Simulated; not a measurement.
# How long does r²SCAN take for Hf3As2N?

The system is a crystal of composition Hf3As2N. A relaxation of cell and atoms at the r²SCAN level (12 atoms, 6×6×6 k mesh) needed 13 min, on 2 threads of an Arm Neoverse V1.

Starting cell: 12 atoms, space group P6_322, edges of 6.278, 6.083 and 6.083 Å, angles of 120°, 90° and 90°, 16.76 Å³ per atom. Relaxation of cell and atoms, computed with an electronic-structure code. Settings: plane waves to 500 eV with PAW; a 6×6×6 k mesh; no spin polarisation. r²SCAN took 13 min on 2 threads of an Arm Neoverse V1. Result: relaxed volume 17.23 Å³/atom, no gap.

Starting cell: 12 atoms, space group P6_322, edges of 6.237, 6.036 and 6.036 Å, angles of 120°, 90° and 90°, 16.40 Å³ per atom. Relaxation of cell and atoms, run with an electronic-structure code. Settings: plane waves to 420 eV with PAW; a 6×6×6 k mesh; no spin polarisation. PBEsol took 3.0 min on 2 threads of an Intel Xeon 6975P-C (Granite Rapids). Result: relaxed volume 16.87 Å³/atom, no gap.

The r²SCAN run was launched with `dft run input.yaml --threads 2 --pin off --max-ram 5120MiB --backend cpu --events-out ev --progress --plain --runs-dir out`.

Times are wall-clock times, each measured once on a shared host, where other jobs can slow it. The program was a development build of December 2026, and later builds may differ in speed. The results hold for the settings shown, and need not be converged.
